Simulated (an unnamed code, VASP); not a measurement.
What r²SCAN cost for VMo2Se4

The system is a crystal of composition VMo2Se4. A run at the r²SCAN level (7 atoms, 6×3×6 k mesh) finished in 43 s in the unnamed code, on 1 thread of an Arm Neoverse V2.

Cell: 7 atoms, space group C2/m, edges of 3.363, 6.183 and 6.874 Å, angles of 113.9°, 75.8° and 90°, 17.99 Å³ per atom. Single point with forces, stress and fields on a grid, computed with the unnamed code. Settings: plane waves to 500 eV with PAW; a 6×3×6 k mesh; no spin polarisation. r²SCAN took 43 s on 1 thread of an Arm Neoverse V2. Result: no gap, pressure 2.0 GPa, largest force 0.858 eV/Å.

The forces show that the atoms are well away from equilibrium.

Another cell: 7 atoms, space group C2/m, edges of 3.409, 6.267 and 6.968 Å, angles of 113.9°, 75.8° and 90°, 18.74 Å³ per atom. Single point with forces, stress and fields on a grid, computed with VASP 6.6.1. Settings: plane waves to 500 eV with PAW (Mo_sv, Se, V_sv); a 7×4×7 k mesh; no spin polarisation; PBE. Result: no gap, pressure −2.1 GPa, largest force 0.905 eV/Å.

The forces show that the atoms are well away from equilibrium.

The r²SCAN run was launched with:
    dft run input.yaml --threads 1 --pin off --max-ram 2560MiB --backend cpu --events-out ev --progress --plain --runs-dir out

Times are wall-clock times, each measured once on a host shared with other jobs, which makes it rough. The unnamed code was a development build of December 2026, and later builds may differ in speed. The results hold for the settings shown, and need not be converged.
